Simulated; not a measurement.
# What PBEsol and r²SCAN cost for GaAsO4

The system is a crystal of composition GaAsO4. A relaxation of cell and atoms at the r²SCAN+rVV10 level (6 atoms, 8×8×8 k mesh) needed 2.0 min, on 2 threads of an Intel Xeon at 2.5 GHz (Skylake/Cascade Lake).

Starting cell: 6 atoms, space group R-3m, edges of 5.316 Å, angles of 40°, 9.34 Å³ per atom. Relaxation of cell and atoms, run with an electronic-structure code. Settings: plane waves to 500 eV with PAW; an 8×8×8 k mesh; no spin polarisation. r²SCAN+rVV10 took 2.0 min on 2 threads of an Intel Xeon at 2.5 GHz (Skylake/Cascade Lake). Result: relaxed volume 9.22 Å³/atom, gap 0.42 eV.

Starting cell: 6 atoms, space group R-3m, edges of 6.785 Å, angles of 34.3°, 14.73 Å³ per atom. Relaxation of cell and atoms, run with an electronic-structure code. Further output: fields on a grid. Settings: plane waves to 420 eV with PAW; a 6×6×6 k mesh; no spin polarisation. PBEsol took 94 s on 2 threads of an Intel Xeon at 2.5 GHz (Skylake/Cascade Lake). Result: relaxed volume 9.34 Å³/atom, no gap.

The r²SCAN+rVV10 run was launched with `dft run input.yaml --threads 2 --pin off --max-ram 2211MiB --backend cpu --events-out ev --progress --plain --runs-dir out`.

Each time is the wall time of a single run on a host shared with other jobs, which makes it rough. The times of the program are those of a development build of December 2026. Gaps are read on the k mesh, which can miss the band edges. The results hold for the settings shown, and need not be converged.
